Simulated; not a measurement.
# Timings for CH3SSi: PBE, CCSD(T) and more

CH3SSi has 6 atoms, and is taken here with a charge of +1 and with spin multiplicity 1. A run at the CCSD(T)/def2-TZVPP level (157 basis functions) took 17 s, on 2 threads of an Intel Xeon Platinum 8259CL (Cascade Lake).

Neighbour distances include: C–S 1.64 Å, Si–C 1.86 Å, S–H 1.35 Å, Si–H 1.52 Å. Single points, computed with an electronic-structure code. Settings: def2-TZVPP (157 functions). Each one ran with 2 threads of an Intel Xeon Platinum 8259CL (Cascade Lake).
- PBE-D4: 2.2 s; energy −726.89232 hartree
- r²SCAN-D4: 4.6 s; energy −727.17556 hartree
- B3LYP-D4: 2.8 s; energy −727.30516 hartree
- PBE0-D4: 2.9 s; energy −726.94657 hartree, HOMO–LUMO gap 4.10 eV
- ωB97M-V: 9.5 s; energy −727.19332 hartree
- CCSD(T) (11 frozen orbitals): 17 s; energy −726.24508 hartree, correlation energy −0.48452 hartree

On like hardware and at like settings, r²SCAN-D4 took about 2.1 times as long as PBE-D4, ωB97M-V about 4.3 times and CCSD(T) about 7.7 times.

The CCSD(T) run was launched with `dft run in.yaml --threads 2 --pin off --events-out ev --progress --plain --max-ram 4352MiB`.

Each time is the wall time of a single run on a host shared with other jobs, which makes it rough. The program was a development build of December 2026, and later builds may differ in speed. Unless noted, its times include a search for a lower state from other starts. Results belong to these settings; their convergence is not shown here.
